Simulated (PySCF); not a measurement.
# C9H12OS at 2 levels of theory: results, times and hardware

C9H12OS (SMILES C#CC1(C=C)CCCS(=O)C1) has 23 atoms, and is taken here as neutral and with spin multiplicity 1. An NMR calculation at the ωB97X/pcSseg-1 level (254 basis functions) finished in 78 s in PySCF, on 1 thread of an Intel Xeon 6985P-C.

Neighbour distances: S–O 1.46 Å, C–S 1.85 Å, C–C 1.20 to 1.54 Å, C–H 1.05 to 1.09 Å. NMR calculations, run with PySCF 2.14.0 (with in-house routines). Settings: pcSseg-1 (254 functions); density fitting. Each run used 1 thread of an Intel Xeon 6985P-C.

| Method | Mean C shielding (ppm) | Mean H shielding (ppm) | HOMO–LUMO gap (eV) | Wall time | Notes |
| --- | --- | --- | --- | --- | --- |
| KT3 | 113.2 | 28.43 | 4.60 | 56 s | continuum solvent, dimethylsulfoxide; also field gradients and fields on a grid |
| ωB97X | 113.3 | 28.45 | 11.34 | 78 s | continuum solvent, acetone |

No cost ratio is given, since the runs differ in settings.

Each time is the wall time of a single run on a host shared with other jobs, which makes it rough. Results belong to these settings; their convergence is not shown here.
